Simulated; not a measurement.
# The cost of calculations on C5H6OSeSi

C5H6OSeSi (SMILES O=Cc1cc[se]c1[SiH3]) has 14 atoms, and is taken here as neutral and with spin multiplicity 1. A run at the CCSD(T)/def2-SVP level (164 basis functions) needed 2.3 min, on 2 threads of an Intel Xeon at 2.7 GHz. Every run below took under five minutes.

Neighbour distances include: C–Se 1.85 Å, Si–C 1.88 Å, C–O 1.21 Å, C–C 1.36 to 1.47 Å. Single points, run with an electronic-structure code. Each run used 2 threads of an Intel Xeon at 2.7 GHz.
- MP2 (def2-TZVPP, 360 functions; 20 frozen orbitals): 54 s; energy −2957.97022 hartree, correlation energy −1.41775 hartree
- CCSD(T) (def2-SVP, 164 functions; 20 frozen orbitals): 2.3 min; energy −2957.10759 hartree, correlation energy −1.25840 hartree

No ratio is drawn from the two times, since the runs differ in settings.

Another geometry was used too. Neighbour distances include: C–Se 1.84 to 1.87 Å, Si–C 1.89 Å, C–O 1.22 Å, C–C 1.35 to 1.43 Å. Single point, computed with an electronic-structure code. Settings: def2-SVP (164 functions); no search from other starts. r²SCAN-D4 took 6.3 s on 2 threads of an Intel Xeon at 2.7 GHz. Result: energy −2959.62599 hartree, HOMO–LUMO gap 3.63 eV.

The CCSD(T)/def2-SVP run was launched with `dft run input.yaml --threads 2 --pin off --max-ram 5220MiB --events-out events.jsonl --progress --plain --runs-dir runs`.

Each time is the wall time of a single run on a host shared with other jobs, which makes it rough. The times of the program are those of a development build of December 2026. Unless noted, its times include a search for a lower state from other starts. The results hold for the settings shown, and need not be converged.
